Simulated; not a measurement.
# The cost of calculations on FeCl3

FeCl3 has 4 atoms, and is taken here as neutral and with spin multiplicity 2. A run at the RPA@PBE/def2-TZVP level (156 basis functions) needed 5.5 s, on 4 threads of an Intel Xeon Platinum 8559C (Emerald Rapids), building on an earlier run.

Neighbour distances: Fe–Cl 2.10 to 2.11 Å. Single points, computed with an electronic-structure code. Settings: unrestricted; no search from other starts. Hardware for each run: 4 threads of an Intel Xeon Platinum 8559C (Emerald Rapids).

| Method | Basis | Energy (hartree) | Correlation energy (hartree) | Dipole (D) | Wall time | Notes |
| --- | --- | --- | --- | --- | --- | --- |
| PBE-D4 | def2-TZVP (156 functions) | −2643.67587 | – | 0.24 | 9.5 s | started from an earlier run; also forces |
| r²SCAN-D4 | def2-TZVP (156 functions) | −2644.35812 | – | – | 12 s | started from an earlier run |
| HF | STO-3G (45 functions) | −2612.80986 | – | – | 0.70 s |  |
| HSE06-D4 | def2-TZVP (156 functions) | −2643.72975 | – | – | 4.7 s | started from an earlier run |
| PBE0-D4 | def2-TZVP (156 functions) | −2643.75881 | – | – | 7.0 s | started from an earlier run |
| ωB97M-V | def2-TZVP (156 functions) | −2644.27424 | – | – | 26 s | started from an earlier run |
| MP2 | def2-TZVP (156 functions) | −2641.97816 | −0.99992 | – | 6.0 s | 20 frozen orbitals; started from an earlier run |
| RPA@PBE | def2-TZVP (156 functions) | −2642.52467 | −1.74520 | – | 5.5 s | 20 frozen orbitals; started from an earlier run |

No ratio to PBE-D4/def2-TZVP is drawn for the higher levels, since the runs differ in settings. ⟨S²⟩ of the unrestricted determinant reaches 2.74, against 0.75 for a pure spin state.

Another geometry was used too. Neighbour distances: Fe–Cl 2.11 Å. Single points, computed with an electronic-structure code. Settings: def2-TZVP (156 functions); unrestricted; no search from other starts; started from an earlier run. Hardware for each run: 4 threads of an Arm Neoverse V1.

| Method | Energy (hartree) | Wall time | Notes |
| --- | --- | --- | --- |
| PBE-D4 | −2643.67557 | 13 s |  |
| PBE-QIDH | −2643.30489 | 12 s | 20 frozen orbitals |

No ratio is drawn from the two times, because of a start from an earlier run. ⟨S²⟩ of the unrestricted determinant reaches 2.54, against 0.75 for a pure spin state.

The RPA@PBE/def2-TZVP run was launched with `dft run in.yaml --threads 4 --pin off --events-out ev --progress --plain --max-ram 3916MiB`.

Each time is the wall time of a single run on a host shared with other jobs, which makes it rough. The program was a development build of December 2026, and later builds may differ in speed. The results hold for the settings shown, and need not be converged.
